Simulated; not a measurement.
# CH2CuGaSi at 2 levels of theory: results, times and hardware

CH2CuGaSi (SMILES [Cu][Si+]1[CH][GaH]1) has 6 atoms, and is taken here with a charge of +1 and with spin multiplicity 2. A run at the CCSD(T)/def2-SVP level (105 basis functions) needed 69 s, on 2 threads of an Arm Neoverse V2. Every run below took under five minutes.

Neighbour distances include: Ga–Si 2.66 Å, Cu–Si 2.18 Å, Ga–C 1.85 Å, Si–C 1.74 Å. Single points, computed with an electronic-structure code. Settings: unrestricted. Hardware for each run: 2 threads of an Arm Neoverse V2.
- MP2 (def2-TZVPP, 213 functions; 20 frozen orbitals): 47 s; energy −3891.18929 hartree, correlation energy −1.30981 hartree
- CCSD(T) (def2-SVP, 105 functions; 20 frozen orbitals): 69 s; energy −3890.04802 hartree, correlation energy −0.79170 hartree

No cost ratio is given, since the runs differ in settings.

The CCSD(T)/def2-SVP run was launched with `dft run input.yaml --threads 2 --pin off --max-ram 4350MiB --events-out events.jsonl --progress --plain --runs-dir runs`.

Each time is the wall time of a single run on a host shared with other jobs, which makes it rough. The program was a development build of December 2026, and later builds may differ in speed. Unless noted, its times include a search for a lower state from other starts. Results belong to these settings; their convergence is not shown here.
